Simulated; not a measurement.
# How long does CCSDT(Q) take for BF?

BF has 2 atoms, and is taken here as neutral and with spin multiplicity 5, which need not be its ground state. A run at the CCSDT(Q)/aug-cc-pVTZ level (92 basis functions) finished in 22 s, on one NVIDIA H100 GPU and 2 threads of an AMD EPYC 7R13 (Zen 3). Every run below took under a minute.

Neighbour distances: B–F 1.40 Å. Single points, computed with an electronic-structure code. Settings: unrestricted.

| Method | Basis | Energy (hartree) | Correlation energy (hartree) | Dipole (D) | Wall time | Hardware | Notes |
| --- | --- | --- | --- | --- | --- | --- | --- |
| PBE | aug-cc-pVTZ (92 functions) | −124.12940 | – | – | 1.3 s | 1 × NVIDIA H100 + 2 threads, AMD EPYC 7R13 (Zen 3) |  |
| B97M-V | aug-cc-pVTZ (92 functions) | −124.23668 | – | – | 3.9 s | 1 × NVIDIA H100 + 2 threads, AMD EPYC 7R13 (Zen 3) |  |
| r²SCAN | aug-cc-pVTZ (92 functions) | −124.22575 | – | 2.91 | 1.5 s | 1 × NVIDIA H100 + 2 threads, AMD EPYC 7R13 (Zen 3) | also forces |
| HF | aug-cc-pVTZ (92 functions) | −123.81020 | – | – | 0.52 s | 1 thread, AMD EPYC 7R13 (Zen 3) |  |
| B3LYP | aug-cc-pVTZ (92 functions) | −124.26673 | – | – | 1.3 s | 1 × NVIDIA H100 + 2 threads, AMD EPYC 7R13 (Zen 3) |  |
| HSE06 | aug-cc-pVDZ (46 functions) | −124.10385 | – | – | 0.78 s | 1 thread, Arm Neoverse V2 |  |
| ωB97M-V | aug-cc-pVTZ (92 functions) | −124.22441 | – | 2.98 | 5.5 s | 1 × NVIDIA H100 + 2 threads, AMD EPYC 7R13 (Zen 3) | also forces |
| B2PLYP | aug-cc-pVTZ (92 functions) | −124.18908 | – | – | 2.9 s | 1 × NVIDIA H100 + 2 threads, AMD EPYC 7R13 (Zen 3) | 2 frozen orbitals |
| MP2 | def2-mTZVP (38 functions) | −124.00772 | −0.19533 | – | 0.36 s | 1 thread, Arm Neoverse V2 | no frozen orbitals; also forces |
| RPA@PBE | aug-cc-pVTZ (92 functions) | −124.22351 | −0.42914 | – | 3.4 s | 1 × NVIDIA H100 + 2 threads, AMD EPYC 7R13 (Zen 3) | 2 frozen orbitals |
| CCSD(T) | aug-cc-pVTZ (92 functions) | −124.06319 | −0.25299 | – | 8.5 s | 1 × NVIDIA H100 + 2 threads, AMD EPYC 7R13 (Zen 3) | 2 frozen orbitals; also forces |
| CCSDT(Q) | aug-cc-pVTZ (92 functions) | −124.06374 | −0.25354 | – | 22 s | 1 × NVIDIA H100 + 2 threads, AMD EPYC 7R13 (Zen 3) | 2 frozen orbitals |

No ratio to PBE/aug-cc-pVTZ is drawn for the higher levels, because of different hardware or settings or searches for a lower state. CCSDT(Q)/aug-cc-pVTZ lies 0.55 millihartree below CCSD(T)/aug-cc-pVTZ.

The CCSDT(Q)/aug-cc-pVTZ run was launched with `dft run in.yaml --threads 2 --pin off --events-out ev --progress --plain --max-ram 15360MiB --backend cuda --devices 0, --max-vram 18GiB`.

Times are wall-clock times, each measured once on a shared host, where other jobs can slow it. Other jobs may have used the GPU too. The program was a development build of December 2026, and later builds may differ in speed. Unless noted, its times include a search for a lower state from other starts. Results belong to these settings; their convergence is not shown here.
